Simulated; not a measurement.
How long does MP2 take for C6H20O2Si3?

C6H20O2Si3 (SMILES C[SiH](C)O[SiH](C)O[Si](C)(C)C) has 31 atoms, and is taken here as neutral and with spin multiplicity 1. A run at the MP2/def2-SVP level (266 basis functions) finished in 12 s, on 4 threads of an Arm Neoverse V1, building on an earlier run. Every run below took under a minute.

Neighbour distances: Si–O 1.65 to 1.68 Å, Si–C 1.86 to 1.88 Å, Si–H 1.49 to 1.50 Å, C–H 1.10 Å. Single points, run with an electronic-structure code. Settings: no search from other starts. Each one ran with 4 threads of an Arm Neoverse V1.

Method             Basis                        Energy (hartree)  Correlation energy (hartree)  HOMO–LUMO gap (eV)  Wall time  Notes
PBE-D4             def2-SVP (266 functions)     −1258.35353       –                             6.81                6.5 s      started from an earlier run
r²SCAN-D3(BJ)-ATM  aug-cc-pVDZ (445 functions)  −1259.59273       –                             –                   45 s
HF                 STO-3G (87 functions)        −1240.81880       –                             19.48               0.85 s
PBE0-D4            def2-SVP (266 functions)     −1258.50542       –                             9.08                13 s       started from an earlier run
MP2                def2-SVP (266 functions)     −1256.61539       −1.52546                      –                   12 s       23 frozen orbitals; started from an earlier run

No ratio to PBE-D4/def2-SVP is drawn for r²SCAN-D3(BJ)-ATM/aug-cc-pVDZ, PBE0-D4/def2-SVP or MP2/def2-SVP, because of different settings or a start from an earlier run.

The MP2/def2-SVP run was launched with:
    dft run in.yaml --threads 4 --pin off --events-out ev --progress --plain --max-ram 6963MiB

Times are wall-clock times, each measured once on a host shared with other jobs, which makes it rough. The program was a development build of December 2026, and later builds may differ in speed. Results belong to these settings; their convergence is not shown here.
